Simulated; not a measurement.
# What HF and r²SCAN cost for CCuFO2

CCuFO2 has 5 atoms, and is taken here as neutral and with spin multiplicity 1. A run at the r²SCAN-D4/def2-SVP level (87 basis functions) finished in 2.8 s, on 1 thread of an Arm Neoverse V1. Every run below took under ten seconds.

Neighbour distances: Cu–O 1.75 Å, Cu–C 1.76 Å, O–F 1.42 Å, C–O 1.13 Å. Single points, computed with an electronic-structure code. Hardware for each run: 1 thread of an Arm Neoverse V1.

| Method | Basis | Energy (hartree) | Wall time | Notes |
| --- | --- | --- | --- | --- |
| r²SCAN-D4 | def2-SVP (87 functions) | −1928.21197 | 2.8 s | no search from other starts |
| HF | STO-3G (38 functions) | −1903.32195 | 2.2 s |  |

No cost ratio is given, since the runs differ in settings.

The r²SCAN-D4/def2-SVP run was launched with `dft run input.yaml --threads 1 --pin off --max-ram 2610MiB --events-out events.jsonl --progress --plain --runs-dir runs`.

Times are wall-clock times, each measured once on a shared host, where other jobs can slow it. The program was a development build of December 2026, and later builds may differ in speed. Unless noted, its times include a search for a lower state from other starts. Results belong to these settings; their convergence is not shown here.
